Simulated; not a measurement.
# TcNH2O3: results and run times by method

TcNH2O3 has 7 atoms, and is taken here with a charge of −1 and with spin multiplicity 2. A run at the PBE0-D4/def2-TZVPD level (215 basis functions) took 6.5 s, on 4 threads of an Arm Neoverse V2, building on an earlier run.

Neighbour distances: Tc–O 1.69 to 1.70 Å, Tc–N 1.91 Å, N–H 1.02 Å. Single points, run with an electronic-structure code. Settings: def2-TZVPD (215 functions); unrestricted; no search from other starts; core potential; started from an earlier run. Hardware for each run: 4 threads of an Arm Neoverse V2.
- PBE-D4: 3.9 s; energy −362.49392 hartree
- r²SCAN-D4: 8.5 s; energy −362.63876 hartree
- PBE0-D4: 6.5 s; energy −362.39128 hartree

No ratio to PBE-D4 is drawn for r²SCAN-D4 or PBE0-D4, because of a start from an earlier run. The highest filled level lies above zero in at least one run, where the extra charge is then held only by the finite basis.

The PBE0-D4 run was launched with `dft run in.yaml --threads 4 --pin off --events-out ev --progress --plain --max-ram 3916MiB`.

Times are wall-clock times, each measured once on a shared host, where other jobs can slow it. The times of the program are those of a development build of December 2026. The results hold for the settings shown, and need not be converged.
